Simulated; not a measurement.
# The cost of calculations on SiNH3F

SiNH3F (SMILES [NH3+][Si]F) has 6 atoms, and is taken here with a charge of +1 and with spin multiplicity 1. A run at the CCSD(T)/def2-TZVPP level (146 basis functions) took 14 s, on 1 thread of an Intel Xeon 6975P-C (Granite Rapids).

Neighbour distances: Si–F 1.60 Å, Si–N 2.05 Å, N–H 1.02 to 1.03 Å. Single points, run with an electronic-structure code. Each one ran with 1 thread of an Intel Xeon 6975P-C (Granite Rapids).

| Method | Basis | Energy (hartree) | Correlation energy (hartree) | HOMO–LUMO gap (eV) | Wall time | Notes |
| --- | --- | --- | --- | --- | --- | --- |
| PBE0 | def2-TZVPD (147 functions) | −445.47375 | – | 5.94 | 2.2 s | also forces |
| CCSD(T) | def2-TZVPP (146 functions) | −445.06116 | −0.60150 | – | 14 s | 7 frozen orbitals |

No ratio is drawn from the two times, since the runs differ in settings.

Another geometry was used too. Neighbour distances: Si–F 1.59 Å, Si–N 1.96 Å, N–H 1.02 to 1.03 Å. Single point, run with an electronic-structure code. Settings: def2-SVP (61 functions); no search from other starts. r²SCAN-D4 took 0.83 s on 1 thread of an Intel Xeon 6975P-C (Granite Rapids). Result: energy −445.35297 hartree, HOMO–LUMO gap 4.17 eV.

The CCSD(T)/def2-TZVPP run was launched with `dft run input.yaml --threads 1 --pin off --max-ram 2610MiB --events-out events.jsonl --progress --plain --runs-dir runs`.

Times are wall-clock times, each measured once on a host shared with other jobs, which makes it rough. The times of the program are those of a development build of December 2026. Unless noted, its times include a search for a lower state from other starts. Results belong to these settings; their convergence is not shown here.
